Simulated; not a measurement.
# How long does RPA@PBE take for Zr2B2?

Zr2B2 has 4 atoms, and is taken here as neutral and with spin multiplicity 3, which need not be its ground state. A run at the RPA@PBE/def2-TZVP level (142 basis functions) needed 4.3 s, on 4 threads of an AMD EPYC 7R43 (Zen 3), building on an earlier run. Every run below took under a minute.

Neighbour distances: Zr–Zr 2.73 Å, Zr–B 2.18 Å, B–B 1.61 Å. Single points, computed with an electronic-structure code. Settings: def2-TZVP (142 functions); unrestricted; no search from other starts; core potential; started from an earlier run. Each one ran with 4 threads of an AMD EPYC 7R43 (Zen 3).

| Method | Energy (hartree) | Correlation energy (hartree) | Wall time | Notes |
| --- | --- | --- | --- | --- |
| PBE-D4 | −143.56285 | – | 3.1 s |  |
| r²SCAN-D4 | −143.60067 | – | 13 s |  |
| LC-ωPBE | −143.48287 | – | 9.0 s |  |
| PBE0-D4 | −143.49031 | – | 8.0 s |  |
| ωB97X-V | −143.44869 | – | 30 s |  |
| PBE-QIDH | −143.32131 | – | 7.5 s | 2 frozen orbitals |
| RPA@PBE | −143.32873 | −1.27207 | 4.3 s | 2 frozen orbitals |

No ratio to PBE-D4 is drawn for the higher levels, because of a start from an earlier run. ⟨S²⟩ of the unrestricted determinant reaches 2.87, against 2.00 for a pure spin state.

The RPA@PBE run was launched with `dft run in.yaml --threads 4 --pin off --events-out ev --progress --plain --max-ram 3916MiB`.

Times are wall-clock times, each measured once on a shared host, where other jobs can slow it. The program was a development build of December 2026, and later builds may differ in speed. Results belong to these settings; their convergence is not shown here.
